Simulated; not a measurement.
# C4H12OSi at 2 levels of theory: results, times and hardware

C4H12OSi (SMILES CC[SiH2]COC) has 18 atoms, and is taken here as neutral and with spin multiplicity 1. A run at the r²SCAN-D4/def2-SVP level (148 basis functions) needed 1.7 s, on 2 threads of an Intel Xeon 6975P-C (Granite Rapids).

Neighbour distances include: Si–C 1.90 to 1.91 Å, C–O 1.40 to 1.41 Å, C–C 1.53 Å, Si–H 1.47 Å. Single points, run with an electronic-structure code. Hardware for each run: 2 threads of an Intel Xeon 6975P-C (Granite Rapids).
- r²SCAN-D4 (def2-SVP, 148 functions; no search from other starts): 1.7 s; energy −523.91116 hartree, HOMO–LUMO gap 7.07 eV
- HF (STO-3G, 46 functions): 0.20 s; energy −516.08275 hartree

No cost ratio is given, since the runs differ in settings.

The r²SCAN-D4/def2-SVP run was launched with `dft run input.yaml --threads 2 --pin off --max-ram 5220MiB --events-out events.jsonl --progress --plain --runs-dir runs`.

Times are wall-clock times, each measured once on a host shared with other jobs, which makes it rough. The program was a development build of December 2026, and later builds may differ in speed. Unless noted, its times include a search for a lower state from other starts. Results belong to these settings; their convergence is not shown here.
